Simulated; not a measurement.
# NaLiGeNH3: results and run times by method

NaLiGeNH3 has 7 atoms, and is taken here as neutral and with spin multiplicity 1. A run at the CCSD(T)/def2-TZVP level (143 basis functions) finished in 87 s, on 1 thread of an Intel Xeon at 2.7 GHz.

Neighbour distances include: Ge–N 1.84 Å, Li–Ge 2.64 Å, Na–Li 2.58 Å, Li–N 2.09 Å. Single points, run with an electronic-structure code. Settings: def2-TZVP (143 functions). Each one ran with 1 thread of an Intel Xeon at 2.7 GHz.
- PBE: 9.3 s; energy −2302.85756 hartree
- LC-ωPBE: 7.5 s; energy −2302.96189 hartree
- PBE0-D4: 6.0 s; energy −2302.92758 hartree
- ωB97X: 18 s; energy −2303.37483 hartree
- RPA@PBE (11 frozen orbitals): 29 s; energy −2301.90331 hartree, correlation energy −1.10061 hartree
- CCSD(T) (11 frozen orbitals): 87 s; energy −2301.58151 hartree, correlation energy −0.72716 hartree

No ratio to PBE is drawn for the higher levels, since the runs differ in settings.

The CCSD(T) run was launched with `dft run in.yaml --threads 1 --pin off --max-ram 2610MiB --events-out events.jsonl --progress --plain --runs-dir runs`.

Times are wall-clock times, each measured once on a shared host, where other jobs can slow it. The times of the program are those of a development build of December 2026. Unless noted, its times include a search for a lower state from other starts. Results belong to these settings; their convergence is not shown here.
